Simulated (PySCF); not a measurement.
# What OLYP and PBE0 cost for C4H8FGa

C4H8FGa (SMILES [F][Ga]1[CH2]CC[CH2]1) has 14 atoms, and is taken here as neutral and with spin multiplicity 1. An NMR calculation at the PBE0/pcSseg-1 level (166 basis functions) finished in 21 s in PySCF, on 1 thread of an Arm Neoverse V2. Every run below took under a minute.

Neighbour distances: Ga–F 1.77 Å, Ga–C 2.08 Å, C–C 1.52 to 1.55 Å, C–H 1.09 Å. NMR calculations with field gradients, run with PySCF 2.14.0 (with in-house routines). Settings: density fitting. Each one ran with 1 thread of an Arm Neoverse V2.

| Method | Basis | Mean C shielding (ppm) | Mean H shielding (ppm) | HOMO–LUMO gap (eV) | Wall time | Notes |
| --- | --- | --- | --- | --- | --- | --- |
| OLYP | pcSseg-1 (166 functions) | 159.6 | 30.44 | 4.33 | 15 s | continuum solvent, benzene; also a triplet excitation |
| B97-2 | def2-SVPD (205 functions) | 172.8 | 30.71 | 5.84 | 22 s |  |
| PBE0 | pcSseg-1 (166 functions) | 164.7 | 30.47 | 6.10 | 21 s | also fields on a grid |

No ratio to OLYP/pcSseg-1 is drawn for B97-2/def2-SVPD or PBE0/pcSseg-1, since the runs differ in settings.

Times are wall-clock times, each measured once on a host shared with other jobs, which makes it rough. Results belong to these settings; their convergence is not shown here.
